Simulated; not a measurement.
Timings for CH5FOSSi: PBE, CCSD(T) and more

CH5FOSSi (SMILES OC[SiH](F)S) has 10 atoms, and is taken here as neutral and with spin multiplicity 1. A run at the CCSD(T)/def2-TZVPP level (247 basis functions) finished in 2.3 min, on 4 threads of an Arm Neoverse V2. Every run below took under five minutes.

Neighbour distances include: Si–S 2.11 Å, Si–F 1.61 Å, Si–C 1.88 Å, C–O 1.42 Å. Single points, computed with an electronic-structure code. Each one ran with 4 threads of an Arm Neoverse V2.

Method     Basis                       Energy (hartree)  Correlation energy (hartree)  HOMO–LUMO gap (eV)  Dipole (D)  Wall time  Notes
PBE-D4     def2-TZVPP (247 functions)  −903.53120        –                             5.46                1.49        2.3 s      also forces
r²SCAN-D4  def2-TZVPP (247 functions)  −903.92283        –                             6.19                1.53        4.6 s      also forces
PBE0-D4    def2-TZVPP (247 functions)  −903.59714        –                             7.76                –           2.9 s
ωB97M-V    def2-TZVPP (247 functions)  −903.96464        –                             11.70               1.47        11 s       also forces
ωB97X-V    def2-TZVPP (247 functions)  −903.89922        –                             12.18               –           7.5 s
B2PLYP     def2-TZVPP (247 functions)  −903.68992        –                             –                   –           4.9 s      13 frozen orbitals
MP2        def2-QZVPP (461 functions)  −902.82814        −1.04227                      –                   –           19 s       13 frozen orbitals
CCSD(T)    def2-TZVPP (247 functions)  −902.79410        −1.03891                      –                   –           2.3 min    13 frozen orbitals

With matching settings and hardware, r²SCAN-D4/def2-TZVPP took about 2.0 times as long as PBE-D4/def2-TZVPP, and ωB97M-V/def2-TZVPP about 4.5 times. No ratio to PBE-D4/def2-TZVPP is drawn for the other higher levels, since the runs differ in settings.

The CCSD(T)/def2-TZVPP run was launched with:
    dft run in.yaml --threads 4 --pin off --events-out ev --progress --plain --max-ram 10444MiB

Each time is the wall time of a single run on a host shared with other jobs, which makes it rough. The times of the program are those of a development build of December 2026. Unless noted, its times include a search for a lower state from other starts. The results hold for the settings shown, and need not be converged.
